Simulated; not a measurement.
# GaH5SO3 at 3 levels of theory: results, times and hardware

GaH5SO3 (SMILES O[SH+][GaH-]([OH])[OH]) has 10 atoms, and is taken here as neutral and with spin multiplicity 1. A run at the CCSD(T)/def2-SVP level (117 basis functions) took 9.9 s, on 2 threads of an Intel Xeon 6975P-C (Granite Rapids).

Neighbour distances include: Ga–S 2.58 Å, Ga–O 1.79 to 1.85 Å, S–O 1.63 Å, Ga–H 1.55 Å. Single points, run with an electronic-structure code. Each run used 2 threads of an Intel Xeon 6975P-C (Granite Rapids).

| Method | Basis | Energy (hartree) | Correlation energy (hartree) | Wall time | Notes |
| --- | --- | --- | --- | --- | --- |
| MP2 | def2-TZVPP (253 functions) | −2549.59554 | −1.15917 | 4.5 s | 17 frozen orbitals |
| CCSD(T) | def2-SVP (117 functions) | −2548.73006 | −0.98053 | 9.9 s | 17 frozen orbitals |

No cost ratio is given, since the runs differ in settings.

Another geometry was used too. Neighbour distances include: Ga–S 2.53 Å, Ga–O 1.75 to 1.76 Å, S–O 1.63 Å, Ga–H 1.52 Å. Single point, run with an electronic-structure code. Settings: def2-SVP (117 functions); no search from other starts. r²SCAN-D4 took 1.2 s on 2 threads of an Intel Xeon 6975P-C (Granite Rapids). Result: energy −2551.05155 hartree, HOMO–LUMO gap 4.80 eV.

The CCSD(T)/def2-SVP run was launched with `dft run input.yaml --threads 2 --pin off --max-ram 5220MiB --events-out events.jsonl --progress --plain --runs-dir runs`.

Times are wall-clock times, each measured once on a shared host, where other jobs can slow it. The times of the program are those of a development build of December 2026. Unless noted, its times include a search for a lower state from other starts. The results hold for the settings shown, and need not be converged.
